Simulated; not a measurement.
# The cost of calculations on C6H7NO

C6H7NO (SMILES NC1=CCC=C1C=O) has 15 atoms, and is taken here as neutral and with spin multiplicity 1. A run at the CCSD(T)/def2-SVP level (147 basis functions) needed 2.1 min, on 2 threads of an Intel Xeon at 2.5 GHz (Skylake/Cascade Lake).

Neighbour distances include: C–O 1.22 Å, C–N 1.37 Å, C–C 1.36 to 1.50 Å, N–H 1.01 Å. Single points, computed with an electronic-structure code. Hardware for each run: 2 threads of an Intel Xeon at 2.5 GHz (Skylake/Cascade Lake).
- MP2 (def2-TZVPP, 346 functions; 8 frozen orbitals): 49 s; energy −362.08356 hartree, correlation energy −1.38861 hartree
- CCSD(T) (def2-SVP, 147 functions; 8 frozen orbitals): 2.1 min; energy −361.51610 hartree, correlation energy −1.22899 hartree

No cost ratio is given, since the runs differ in settings.

Another geometry was used too. Neighbour distances include: C–O 1.21 Å, C–N 1.38 Å, C–C 1.35 to 1.49 Å, N–H 1.01 Å. Single point, computed with an electronic-structure code. Settings: def2-SVP (147 functions); no search from other starts. r²SCAN-D4 took 6.0 s on 2 threads of an Intel Xeon at 2.5 GHz (Skylake/Cascade Lake). Result: energy −362.31318 hartree, HOMO–LUMO gap 2.35 eV.

The CCSD(T)/def2-SVP run was launched with `dft run input.yaml --threads 2 --pin off --max-ram 5220MiB --events-out events.jsonl --progress --plain --runs-dir runs`.

Each time is the wall time of a single run on a host shared with other jobs, which makes it rough. The program was a development build of December 2026, and later builds may differ in speed. Unless noted, its times include a search for a lower state from other starts. The results hold for the settings shown, and need not be converged.
